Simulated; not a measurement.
# B2SiH4S at 12 levels of theory: results, times and hardware

B2SiH4S has 8 atoms, and is taken here as neutral and with spin multiplicity 1. A run at the CCSD(T)/def2-TZVPP level (202 basis functions) finished in 49 s, on 2 threads of an Arm Neoverse V1. Every run below took under a minute.

Neighbour distances include: Si–S 2.21 Å, B–S 1.92 Å, B–Si 1.87 to 2.16 Å, B–B 1.61 Å. Single points, computed with an electronic-structure code. Each one ran with 2 threads of an Arm Neoverse V1.

| Method | Basis | Energy (hartree) | Correlation energy (hartree) | HOMO–LUMO gap (eV) | Dipole (D) | Wall time | Notes |
| --- | --- | --- | --- | --- | --- | --- | --- |
| BLYP-D4 | def2-TZVPP (202 functions) | −739.75247 | – | 3.19 | – | 3.0 s |  |
| revPBE-D4 | def2-TZVPP (202 functions) | −739.65731 | – | 3.26 | – | 2.7 s |  |
| B97M-V | def2-TZVPP (202 functions) | −739.63048 | – | 3.53 | – | 13 s |  |
| r²SCAN-D4 | def2-TZVPP (202 functions) | −739.69044 | – | 3.54 | 2.91 | 6.5 s | also forces |
| HF | STO-3G (32 functions) | −729.74634 | – | – | 3.52 | 0.25 s | also forces |
| HSE06-D4 | def2-TZVPP (202 functions) | −739.43151 | – | 4.14 | – | 4.0 s |  |
| LC-ωPBE | def2-TZVPP (202 functions) | −739.51145 | – | 9.29 | – | 3.3 s |  |
| PBE0-D4 | def2-TZVPP (202 functions) | −739.44962 | – | 4.90 | – | 3.6 s |  |
| B2PLYP | def2-TZVPP (202 functions) | −739.46659 | – | – | – | 6.5 s | 12 frozen orbitals |
| MP2 | def2-QZVPP (374 functions) | −738.69357 | −0.55298 | – | – | 21 s | 12 frozen orbitals |
| RPA@PBE | def2-TZVPP (202 functions) | −738.98367 | −0.91215 | – | – | 5.5 s | 12 frozen orbitals |
| CCSD(T) | def2-TZVPP (202 functions) | −738.70843 | −0.58967 | – | – | 49 s | 12 frozen orbitals |

On like hardware and at like settings, B2PLYP/def2-TZVPP took about 2.2 times as long as BLYP-D4/def2-TZVPP, RPA@PBE/def2-TZVPP about 1.9 times and CCSD(T)/def2-TZVPP about 17 times. No ratio to BLYP-D4/def2-TZVPP is drawn for r²SCAN-D4/def2-TZVPP or MP2/def2-QZVPP, since the runs differ in settings.

The CCSD(T)/def2-TZVPP run was launched with `dft run in.yaml --threads 2 --pin off --events-out ev --progress --plain --max-ram 4352MiB`.

Times are wall-clock times, each measured once on a host shared with other jobs, which makes it rough. The times of the program are those of a development build of December 2026. Unless noted, its times include a search for a lower state from other starts. Results belong to these settings; their convergence is not shown here.
